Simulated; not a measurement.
# Ga15N16H at 3 levels of theory: results, times and hardware

The system is a supercell of composition Ga15N16H with a charge of −1 per cell. A run at the HSE06 level (32 atoms, 1×1×1 shifted k mesh) needed 73 s, on one NVIDIA H100 GPU and 2 threads of an AMD EPYC 7R13 (Zen 3), building on an earlier run.

Cell: 32 atoms, edges of 6.437, 6.437 and 10.487 Å, angles of 90°, 90° and 120°, 11.76 Å³ per atom. Single points with forces, computed with an electronic-structure code. Settings: a 1×1×1 shifted k mesh; spin-polarised; total moment held. Each run used one NVIDIA H100 GPU and 2 threads of an AMD EPYC 7R13 (Zen 3).

| Method | Basis | Gap (eV) | Largest force (eV/Å) | Net moment (μB) | Wall time | Notes |
| --- | --- | --- | --- | --- | --- | --- |
| PBE | PAW (an earlier set), 550 eV | 0.55 | 0.019 | 1.00 | 18 s |  |
| r²SCAN | PAW (an earlier set), 500 eV | 0.82 | 0.285 | 1.00 | 23 s |  |
| HSE06 | PAW (an earlier set), 420 eV | 1.73 | 0.337 | 1.00 | 73 s | started from an earlier run; also populations, field gradients and analysis of states |

No ratio to PBE is drawn for r²SCAN or HSE06, since the runs differ in settings. At one k point in this cell, the results of HSE06 may be off.

Each time is the wall time of a single run on a shared host, where other jobs can slow it. Other jobs may have used the GPU too. The program was a development build of December 2026, and later builds may differ in speed. With spin, its times can include a search for a lower state. Gaps lie between the cell's highest filled and lowest empty level on the k mesh. The 1×1×1 mesh is coarse, and a denser one would cost more. The results hold for the settings shown, and need not be converged.
